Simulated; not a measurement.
# Timings for C4H5FO3: r²SCAN, CCSD(T) and more

C4H5FO3 (SMILES CC(=O)C(F)OC=O) has 13 atoms, and is taken here as neutral and with spin multiplicity 1. A run at the CCSD(T)/def2-SVP level (137 basis functions) finished in 2.2 min, on 2 threads of an AMD EPYC (Zen 3). Every run below took under five minutes.

Neighbour distances: C–F 1.36 Å, C–O 1.19 to 1.40 Å, C–C 1.50 to 1.53 Å, C–H 1.10 to 1.11 Å. Single points, computed with an electronic-structure code. Each one ran with 2 threads of an AMD EPYC (Zen 3).

| Method | Basis | Energy (hartree) | Correlation energy (hartree) | Wall time | Notes |
| --- | --- | --- | --- | --- | --- |
| MP2 | def2-TZVPP (318 functions) | −480.18718 | −1.57623 | 34 s | 8 frozen orbitals |
| CCSD(T) | def2-SVP (137 functions) | −479.36807 | −1.33010 | 2.2 min | 8 frozen orbitals |

No ratio is drawn from the two times, since the runs differ in settings.

Another geometry was used too. Neighbour distances: C–F 1.37 Å, C–O 1.19 to 1.41 Å, C–C 1.49 to 1.55 Å, C–H 1.09 to 1.10 Å. Single point, computed with an electronic-structure code. Settings: def2-SVP (137 functions); no search from other starts. r²SCAN-D4 took 7.8 s on 2 threads of an AMD EPYC (Zen 3). Result: energy −480.33739 hartree, HOMO–LUMO gap 4.39 eV.

The CCSD(T)/def2-SVP run was launched with `dft run input.yaml --threads 2 --pin off --max-ram 5220MiB --events-out events.jsonl --progress --plain --runs-dir runs`.

Each time is the wall time of a single run on a host shared with other jobs, which makes it rough. The times of the program are those of a development build of December 2026. Unless noted, its times include a search for a lower state from other starts. The results hold for the settings shown, and need not be converged.
